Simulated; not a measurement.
# Mg26HO27: results and run times by method

The system is a supercell of composition Mg26HO27. A run at the HSE06 level (54 atoms, 1×1×1 shifted k mesh) finished in 3.8 min, on 8 threads of an AMD EPYC 9R45 (Zen 5), building on an earlier run. Every run below took under five minutes.

Cell: 54 atoms, edges of 9.025 Å, angles of 60°, 9.63 Å³ per atom. Single points with forces, run with an electronic-structure code. Settings: spin-polarised; total moment held. Each one ran with 8 threads of an AMD EPYC 9R45 (Zen 5).

| Method | Basis | k mesh | Gap (eV) | Largest force (eV/Å) | Net moment (μB) | Wall time | Notes |
| --- | --- | --- | --- | --- | --- | --- | --- |
| PBE | PAW (an earlier set), 420 eV | 1×1×1 shifted | 0.01 | 0.071 | 1.00 | 5.0 s | started from an earlier run |
| r²SCAN | PAW (an earlier set), 500 eV | 2×2×2 shifted | none | 0.363 | 1.00 | 26 s |  |
| HSE06 | PAW (an earlier set), 420 eV | 1×1×1 shifted | 0.42 | 0.703 | 1.00 | 3.8 min | started from an earlier run; also populations, field gradients and analysis of states |

No ratio to PBE is drawn for r²SCAN or HSE06, since the runs differ in settings. From PBE to HSE06 the gap goes from 0.01 to 0.42 eV. At one k point in this cell, the results of HSE06 may be off.

The HSE06 run was launched with `dft run input.yaml --threads 8 --pin off --max-ram 19783MiB --backend cpu --events-out ev --progress --plain --runs-dir out`.

Each time is the wall time of a single run on a shared host, where other jobs can slow it. The program was a development build of December 2026, and later builds may differ in speed. With spin, its times can include a search for a lower state. Gaps lie between the cell's highest filled and lowest empty level on the k mesh. The 1×1×1 mesh is coarse, and a denser one would cost more. Results belong to these settings; their convergence is not shown here.
